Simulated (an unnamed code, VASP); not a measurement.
How long does r²SCAN take for CaP3?

The system is a crystal of composition CaP3. A relaxation of cell and atoms at the r²SCAN+rVV10 level (8 atoms, 6×6×6 k mesh) needed 2.2 min in the unnamed code, on 4 threads of an Intel Xeon Platinum 8375C (Ice Lake).

Starting cell: 8 atoms, space group P6_3/mmc, edges of 5.858, 5.858 and 4.718 Å, angles of 90°, 90° and 120°, 17.52 Å³ per atom. Relaxation of cell and atoms, run with the unnamed code. Settings: plane waves to 500 eV with PAW; a 6×6×6 k mesh; no spin polarisation. r²SCAN+rVV10 took 2.2 min on 4 threads of an Intel Xeon Platinum 8375C (Ice Lake). Result: relaxed volume 21.98 Å³/atom, no gap.

The cell is the same as at the start above. Single point with forces and stress, run with VASP 6.6.1. Settings: plane waves to 500 eV with PAW (Ca_sv, P); a 6×6×4 k mesh; no spin polarisation; PBEsol. Result: no gap, pressure 0.1 GPa, largest force 0.021 eV/Å.

The r²SCAN+rVV10 run was launched with:
    dft run input.yaml --threads 4 --pin off --max-ram 4608MiB --backend cpu --events-out ev --progress --plain --runs-dir out

Each time is the wall time of a single run on a shared host, where other jobs can slow it. The unnamed code was a development build of December 2026, and later builds may differ in speed. The results hold for the settings shown, and need not be converged.
